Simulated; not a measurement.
Timings for C4H14I2NiP2: PBE, MP2 and more

C4H14I2NiP2 has 23 atoms, and is taken here as neutral and with spin multiplicity 1. A run at the MP2/def2-SVP level (245 basis functions) finished in 25 s, on 6 threads of an Intel Xeon at 2.5 GHz, building on an earlier run. Every run below took under a minute.

Neighbour distances include: Ni–I 2.54 Å, Ni–P 2.13 Å, C–P 1.83 Å, P–H 1.43 Å. Single points, computed with an electronic-structure code. Settings: no search from other starts. Each run used 6 threads of an Intel Xeon at 2.5 GHz.

Method     Basis                      Energy (hartree)  Correlation energy (hartree)  HOMO–LUMO gap (eV)  Dipole (D)  Wall time  Notes
LDA        def2-TZVP (427 functions)  −2940.06377       –                             1.87                –           12 s       core potential; started from an earlier run
PBE-D4     def2-TZVP (427 functions)  −2946.80794       –                             1.91                8.20        26 s       core potential; started from an earlier run; also forces
r²SCAN-D4  def2-TZVP (427 functions)  −2947.65924       –                             2.18                –           28 s       core potential; started from an earlier run
HF         STO-3G (124 functions)     −16023.02649      –                             8.67                –           15 s
B3LYP-D4   def2-TZVP (427 functions)  −2947.88940       –                             3.37                –           42 s       core potential; started from an earlier run
PBE0-D4    def2-TZVP (427 functions)  −2946.91468       –                             3.84                –           52 s       core potential; started from an earlier run
MP2        def2-SVP (245 functions)   −2942.30026       −1.54443                      –                   –           25 s       27 frozen orbitals; core potential; started from an earlier run

No ratio to PBE-D4/def2-TZVP is drawn for the higher levels, since the runs differ in settings.

The MP2/def2-SVP run was launched with:
    dft run in.yaml --threads 6 --pin off --events-out ev --progress --plain --max-ram 7833MiB

Each time is the wall time of a single run on a shared host, where other jobs can slow it. The times of the program are those of a development build of December 2026. Results belong to these settings; their convergence is not shown here.
